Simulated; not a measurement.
# The cost of calculations on C5H6BN

C5H6BN (SMILES BC=CC(=C)C#N) has 13 atoms, and is taken here as neutral and with spin multiplicity 1. A run at the CCSD(T)/def2-SVP level (128 basis functions) needed 9.0 s, on 2 threads of an Intel Xeon 6975P-C (Granite Rapids). Every run below took under ten seconds.

Neighbour distances include: C–N 1.16 Å, C–C 1.35 to 1.47 Å, B–C 1.54 Å, C–H 1.09 to 1.10 Å. Single points, run with an electronic-structure code. Each one ran with 2 threads of an Intel Xeon 6975P-C (Granite Rapids).
- MP2 (def2-TZVPP, 301 functions; 7 frozen orbitals): 7.8 s; energy −273.07230 hartree, correlation energy −1.06548 hartree
- CCSD(T) (def2-SVP, 128 functions; 7 frozen orbitals): 9.0 s; energy −272.67433 hartree, correlation energy −0.97204 hartree

No cost ratio is given, since the runs differ in settings.

Another geometry was used too. Neighbour distances include: C–N 1.15 Å, C–C 1.34 to 1.46 Å, B–C 1.56 Å, C–H 1.08 to 1.09 Å. Single point, computed with an electronic-structure code. Settings: def2-SVP (128 functions); no search from other starts. r²SCAN-D4 took 1.1 s on 2 threads of an Intel Xeon 6975P-C (Granite Rapids). Result: energy −273.28454 hartree, HOMO–LUMO gap 3.66 eV.

The CCSD(T)/def2-SVP run was launched with `dft run input.yaml --threads 2 --pin off --max-ram 5220MiB --events-out events.jsonl --progress --plain --runs-dir runs`.

Each time is the wall time of a single run on a shared host, where other jobs can slow it. The program was a development build of December 2026, and later builds may differ in speed. Unless noted, its times include a search for a lower state from other starts. Results belong to these settings; their convergence is not shown here.
